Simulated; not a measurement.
# GaBH3Cl at 8 levels of theory: results, times and hardware

GaBH3Cl has 6 atoms, and is taken here with a charge of +1 and with spin multiplicity 2. A run at the CCSD(T)/def2-TZVPP level (163 basis functions) needed 2.2 min, on 2 threads of an Arm Neoverse V1.

Neighbour distances: Ga–B 2.08 Å, B–Cl 1.75 Å, Ga–H 1.57 Å, B–H 1.20 Å. Single points, run with an electronic-structure code. Settings: unrestricted. Each run used 2 threads of an Arm Neoverse V1.

| Method | Basis | Energy (hartree) | Correlation energy (hartree) | Wall time | Notes |
| --- | --- | --- | --- | --- | --- |
| PBE-D4 | def2-TZVPP (163 functions) | −2410.85484 | – | 4.6 s |  |
| r²SCAN-D4 | def2-TZVPP (163 functions) | −2411.31603 | – | 11 s |  |
| B3LYP-D4 | def2-TZVPP (163 functions) | −2411.45184 | – | 6.5 s |  |
| PBE0-D4 | def2-TZVPP (163 functions) | −2410.93021 | – | 6.5 s |  |
| ωB97M-V | def2-TZVPP (163 functions) | −2411.21594 | – | 19 s |  |
| B2PLYP | def2-TZVPP (163 functions) | −2410.84426 | – | 9.5 s | 15 frozen orbitals |
| MP2 | def2-QZVPP (306 functions) | −2409.68235 | −0.76555 | 39 s | 15 frozen orbitals |
| CCSD(T) | def2-TZVPP (163 functions) | −2409.41529 | −0.55363 | 2.2 min | 15 frozen orbitals |

No ratio to PBE-D4/def2-TZVPP is drawn for the higher levels, because of different settings or searches for a lower state.

The CCSD(T)/def2-TZVPP run was launched with `dft run in.yaml --threads 2 --pin off --events-out ev --progress --plain --max-ram 4352MiB`.

Each time is the wall time of a single run on a shared host, where other jobs can slow it. The program was a development build of December 2026, and later builds may differ in speed. Unless noted, its times include a search for a lower state from other starts. Results belong to these settings; their convergence is not shown here.
